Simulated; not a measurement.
# The cost of calculations on BeZnSnH2S

BeZnSnH2S has 6 atoms, and is taken here as neutral and with spin multiplicity 1. A run at the CCSD(T)/def2-SVP level (94 basis functions) took 36 s, on 1 thread of an Intel Xeon at 2.5 GHz (Skylake/Cascade Lake).

Neighbour distances include: Zn–Sn 2.63 Å, Sn–S 2.59 Å, Be–Sn 2.61 Å, Zn–S 2.64 Å. Single points, run with an electronic-structure code. Settings: core potential. Each one ran with 1 thread of an Intel Xeon at 2.5 GHz (Skylake/Cascade Lake).

| Method | Basis | Energy (hartree) | Correlation energy (hartree) | Wall time | Notes |
| --- | --- | --- | --- | --- | --- |
| MP2 | def2-TZVPP (203 functions) | −2405.94554 | −1.40127 | 30 s | 14 frozen orbitals |
| CCSD(T) | def2-SVP (94 functions) | −2404.79752 | −0.65966 | 36 s | 14 frozen orbitals |

No cost ratio is given, since the runs differ in settings.

Another geometry was used too. Neighbour distances include: Zn–Sn 2.59 Å, Sn–S 2.45 Å, Be–Sn 2.39 Å, Zn–S 2.53 Å. Single point, computed with an electronic-structure code. Settings: def2-SVP (94 functions); no search from other starts; core potential. r²SCAN-D4 took 6.3 s on 1 thread of an Intel Xeon at 2.5 GHz (Skylake/Cascade Lake). Result: energy −2407.50754 hartree.

The CCSD(T)/def2-SVP run was launched with `dft run input.yaml --threads 1 --pin off --max-ram 2610MiB --events-out events.jsonl --progress --plain --runs-dir runs`.

Each time is the wall time of a single run on a host shared with other jobs, which makes it rough. The times of the program are those of a development build of December 2026. Unless noted, its times include a search for a lower state from other starts. Results belong to these settings; their convergence is not shown here.
